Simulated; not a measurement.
# What r²SCAN and PBE0 cost for C2H4BF3O

C2H4BF3O (SMILES OC(F)CB(F)F) has 11 atoms, and is taken here as neutral and with spin multiplicity 3, which need not be its ground state. A run at the PBE0/def2-SVPD level (184 basis functions) took 15 s, on 2 threads of an Arm Neoverse V2. Every run below took under a minute.

Neighbour distances include: C–F 1.38 Å, C–O 1.37 Å, B–F 1.32 Å, C–C 1.51 Å. Single point, run with an electronic-structure code. Settings: def2-SVPD (184 functions); unrestricted. PBE0 took 15 s on 2 threads of an Arm Neoverse V2. Result: energy −477.25655 hartree.

Another geometry was used too. Neighbour distances include: C–F 1.39 Å, C–O 1.37 Å, B–F 1.31 Å, C–C 1.52 Å. Single point, computed with an electronic-structure code. Settings: def2-SVP (118 functions); unrestricted; no search from other starts. r²SCAN-D4 took 5.1 s on 2 threads of an Arm Neoverse V2. Result: energy −477.49059 hartree.

The PBE0/def2-SVPD run was launched with `dft run input.yaml --threads 2 --pin off --max-ram 5220MiB --events-out events.jsonl --progress --plain --runs-dir runs`.

Each time is the wall time of a single run on a host shared with other jobs, which makes it rough. The program was a development build of December 2026, and later builds may differ in speed. Unless noted, its times include a search for a lower state from other starts. Results belong to these settings; their convergence is not shown here.
